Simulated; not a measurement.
# Ga48N47F: results and run times by method

The system is a supercell of composition Ga48N47F with a charge of −1 per cell. A run at the r²SCAN level (96 atoms, 1×1×1 shifted k mesh) needed 15 s, on one NVIDIA H100 GPU and 4 threads of an AMD EPYC 7R13 (Zen 3).

Cell: 96 atoms, edges of 9.548, 11.025 and 10.371 Å, angles of 90°, 11.37 Å³ per atom. Single point with forces, populations and analysis of states, run with an electronic-structure code. Settings: plane waves to 500 eV with PAW; a 1×1×1 shifted k mesh; spin-polarised; symmetry off. r²SCAN took 15 s on one NVIDIA H100 GPU and 4 threads of an AMD EPYC 7R13 (Zen 3). Result: gap 0.03 eV, largest force 0.125 eV/Å, net moment 0.68 μB.

Starting cell: 96 atoms, edges of 9.548, 11.025 and 10.371 Å, angles of 90°, 11.37 Å³ per atom. Its atoms' positions may differ from those above. Relaxation of the atoms, computed with an electronic-structure code. Further output: populations. Settings: plane waves to 420 eV with PAW; a 1×1×1 shifted k mesh; spin-polarised; symmetry off. PBEsol took 42 s on one NVIDIA H100 GPU and 4 threads of an AMD EPYC 7R13 (Zen 3). Result: no gap.

The r²SCAN run was launched with `dft run in.yaml --threads 4 --pin off --max-ram 42750MiB --runs-dir r --events-out ev --progress --plain --backend cuda --devices 0, --max-vram 37GiB`.

Each time is the wall time of a single run on a shared host, where other jobs can slow it. Other jobs may have used the GPU too. The times of the program are those of a development build of December 2026. With spin, its times can include a search for a lower state. Gaps lie between the cell's highest filled and lowest empty level on the k mesh. The 1×1×1 mesh is coarse, and a denser one would cost more. Some runs may not have reached the lowest state. The results hold for the settings shown, and need not be converged.
